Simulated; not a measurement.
# What PBE and RPA@PBE cost for C4BrCoO4

C4BrCoO4 has 10 atoms, and is taken here as neutral and with spin multiplicity 1. A run at the RPA@PBE/def2-TZVP level (341 basis functions) took 21 s, on 4 threads of an Arm Neoverse V2, building on an earlier run. Every run below took under a minute.

Neighbour distances: Co–Br 2.40 Å, Co–C 1.76 to 1.82 Å, C–O 1.14 Å. Single points, computed with an electronic-structure code. Settings: no search from other starts. Hardware for each run: 4 threads of an Arm Neoverse V2.

| Method | Basis | Energy (hartree) | Correlation energy (hartree) | HOMO–LUMO gap (eV) | Dipole (D) | Wall time | Notes |
| --- | --- | --- | --- | --- | --- | --- | --- |
| PBE-D4 | def2-TZVP (341 functions) | −4409.51854 | – | 2.19 | – | 5.5 s | started from an earlier run |
| revPBE-D4 | def2-TZVP (341 functions) | −4410.19434 | – | 2.20 | – | 5.5 s | started from an earlier run |
| r²SCAN-D4 | def2-TZVP (341 functions) | −4410.33836 | – | 2.53 | 2.69 | 13 s | started from an earlier run; also forces |
| HF | 6-31G (126 functions) | −4403.83191 | – | 11.52 | – | 1.9 s |  |
| B3LYP-D4 | 6-31G (126 functions) | −4409.67993 | – | 4.25 | – | 3.3 s |  |
| PBE0-D4 | def2-TZVP (341 functions) | −4409.51541 | – | 4.84 | – | 14 s | started from an earlier run |
| ωB97X-V | def2-TZVP (341 functions) | −4410.00428 | – | 9.40 | – | 27 s | started from an earlier run |
| MP2 | def2-TZVP (341 functions) | −4407.41940 | −2.58166 | – | – | 25 s | 22 frozen orbitals; started from an earlier run |
| RPA@PBE | def2-TZVP (341 functions) | −4408.25986 | −3.67711 | – | – | 21 s | 22 frozen orbitals; started from an earlier run |

At the same numerical settings on the same kind of machine, B3LYP-D4/6-31G took about 1.8 times as long as HF/6-31G. No ratio to HF/6-31G is drawn for the other higher levels, since the runs differ in settings.

The RPA@PBE/def2-TZVP run was launched with `dft run in.yaml --threads 4 --pin off --events-out ev --progress --plain --max-ram 4787MiB`.

Times are wall-clock times, each measured once on a shared host, where other jobs can slow it. The program was a development build of December 2026, and later builds may differ in speed. The results hold for the settings shown, and need not be converged.
